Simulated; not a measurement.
# Ga32SiN31 at 3 levels of theory: results, times and hardware

The system is a supercell of composition Ga32SiN31 with a charge of −1 per cell. A run at the HSE06 level (64 atoms, 1×1×1 shifted k mesh) took 14 s, on one NVIDIA GB200 GPU and 8 threads of an Arm Neoverse V2. Every run below took under a minute.

Cell: 64 atoms, edges of 8.996 Å, angles of 90°, 11.38 Å³ per atom. Single points with forces, populations and analysis of states, computed with an electronic-structure code. Settings: a 1×1×1 shifted k mesh; no spin polarisation; symmetry off.
- PBE (plane waves to 420 eV with PAW): 7.7 s on one NVIDIA H100 GPU and 2 threads of an AMD EPYC 7R13 (Zen 3); gap 1.96 eV, largest force 0.088 eV/Å
- r²SCAN (plane waves to 500 eV with PAW): 12 s on one NVIDIA H100 GPU and 2 threads of an AMD EPYC 7R13 (Zen 3); gap 2.33 eV, largest force 0.124 eV/Å
- HSE06 (plane waves to 420 eV with PAW): 14 s on one NVIDIA GB200 GPU and 8 threads of an Arm Neoverse V2; gap 3.02 eV, largest force 0.047 eV/Å

No ratio to PBE is drawn for r²SCAN or HSE06, since the runs differ in hardware or settings. From PBE to HSE06 the gap goes from 1.96 to 3.02 eV.

The HSE06 run was launched with `dft run in.yaml --threads 8 --pin off --max-ram 118750MiB --runs-dir r --events-out ev --progress --plain --backend cuda --devices 0, --max-vram 170GiB`.

Each time is the wall time of a single run on a host shared with other jobs, which makes it rough. Other jobs may have used the GPU too. The times of the program are those of a development build of December 2026. Gaps lie between the cell's highest filled and lowest empty level on the k mesh. The 1×1×1 mesh is coarse, and a denser one would cost more. The results hold for the settings shown, and need not be converged.
